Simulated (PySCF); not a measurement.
# The cost of calculations on C3H3N3

C3H3N3 (SMILES c1cnncn1) has 9 atoms, and is taken here as neutral and with spin multiplicity 1. An NMR calculation at the B97-2/pcSseg-2 level (258 basis functions) took 23 s in PySCF, on 1 thread of an Arm Neoverse V1. Every run below took under a minute.

Neighbour distances: N–N 1.32 Å, C–N 1.32 to 1.33 Å, C–C 1.40 Å, C–H 1.09 to 1.10 Å. NMR calculations, run with PySCF 2.14.0 (with in-house routines). Settings: pcSseg-2 (258 functions); density fitting. Each run used 1 thread of an Arm Neoverse V1.

| Method | Mean C shielding (ppm) | Mean H shielding (ppm) | HOMO–LUMO gap (eV) | Wall time |
| --- | --- | --- | --- | --- |
| LDA | 14.8 | 21.37 | 2.14 | 31 s |
| PBE | 19.2 | 21.92 | 2.29 | 38 s |
| B97-2 | 24.1 | 22.10 | 4.53 | 23 s |
| WP04 | 9.9 | 22.51 | 3.83 | 24 s |
| ωB97X-D | 20.2 | 22.01 | 8.59 | 31 s |

At the same numerical settings on the same kind of machine, ωB97X-D took about 0.82 times as long as PBE. A ratio under one can come from fewer iterations or a quieter host.

Each time is the wall time of a single run on a shared host, where other jobs can slow it. The results hold for the settings shown, and need not be converged.
